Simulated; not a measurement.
The cost of calculations on Cd4S4

Cd4S4 has 8 atoms, and is taken here as neutral and with spin multiplicity 1. A run at the RPA@PBE/def2-TZVP level (308 basis functions) needed 19 s, on 4 threads of an Arm Neoverse V2, building on an earlier run. Every run below took under a minute.

Neighbour distances: Cd–Cd 3.39 Å, Cd–S 2.36 Å. Single points, computed with an electronic-structure code. Settings: def2-TZVP (308 functions); no search from other starts; core potential; started from an earlier run. Hardware for each run: 4 threads of an Arm Neoverse V2.

Method      Energy (hartree)  Correlation energy (hartree)  HOMO–LUMO gap (eV)  Wall time  Notes
PBE-D4      −2263.51780       –                             2.70                6.5 s      also forces
r²SCAN-D4   −2264.29695       –                             3.01                15 s
HF          −2257.89755       –                             9.39                11 s
BHLYP-D4    −2263.80761       –                             6.08                15 s
PBE0-D4     −2263.59890       –                             4.45                13 s
r²SCANh-D4  −2264.22774       –                             3.65                20 s
MP2         −2260.59417       −2.69661                      –                   13 s       20 frozen orbitals
RPA@PBE     −2261.45957       −3.70761                      –                   19 s       20 frozen orbitals

No ratio to PBE-D4 is drawn for the higher levels, since the runs differ in settings.

The RPA@PBE run was launched with:
    dft run in.yaml --threads 4 --pin off --events-out ev --progress --plain --max-ram 4787MiB

Times are wall-clock times, each measured once on a shared host, where other jobs can slow it. The program was a development build of December 2026, and later builds may differ in speed. Results belong to these settings; their convergence is not shown here.
